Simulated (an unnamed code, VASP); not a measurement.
# What PBE and HSE06 cost for Ga4P3N

The system is a crystal of composition Ga4P3N. A run at the HSE06 level (8 atoms, 6×6×2 k mesh) took 52 s in the unnamed code, on one NVIDIA H100 GPU and 2 threads of an AMD EPYC 7R13 (Zen 3).

Cell: 8 atoms, space group P3m1, edges of 3.696, 3.696 and 12.143 Å, angles of 90°, 90° and 120°, 17.96 Å³ per atom. Single points with forces, stress and bands on a path, run with the unnamed code. Settings: no spin polarisation.
- PBE (plane waves to 420 eV with PAW; 12×12×2 mesh): 19 s on 2 threads of an AMD EPYC 7R13 (Zen 3); no gap, pressure 3.0 GPa, largest force 0.152 eV/Å
- r²SCAN (plane waves to 500 eV with PAW; 12×12×2 mesh): 18 s on 2 threads of an AMD EPYC 7R13 (Zen 3); no gap, pressure 0.0 GPa, largest force 0.001 eV/Å
- HSE06 (plane waves to 420 eV with PAW; 6×6×2 mesh): 52 s on one NVIDIA H100 GPU and 2 threads of an AMD EPYC 7R13 (Zen 3); gap 0.07 eV, pressure 0.5 GPa, largest force 0.086 eV/Å

No ratio to PBE is drawn for r²SCAN or HSE06, since the runs differ in hardware or settings.

Starting cell: 8 atoms, space group P3m1, edges of 3.737, 3.737 and 12.270 Å, angles of 90°, 90° and 120°, 18.55 Å³ per atom. Relaxation of cell and atoms, computed with VASP 6.6.1. Settings: plane waves to 600 eV with PAW (Ga_d, N, P); a 12×12×2 k mesh; no spin polarisation; r²SCAN. Result: relaxed volume 17.96 Å³/atom, no gap.

Each step of the r²SCAN (VASP) run was launched with `mpirun -np 4 vasp_std > vasp.out`.

Times are wall-clock times, each measured once on a host shared with other jobs, which makes it rough. Other jobs may have used the GPU too. The times of the unnamed code are those of a development build of December 2026. Gaps are read on the k mesh, which can miss the band edges. Results belong to these settings; their convergence is not shown here.
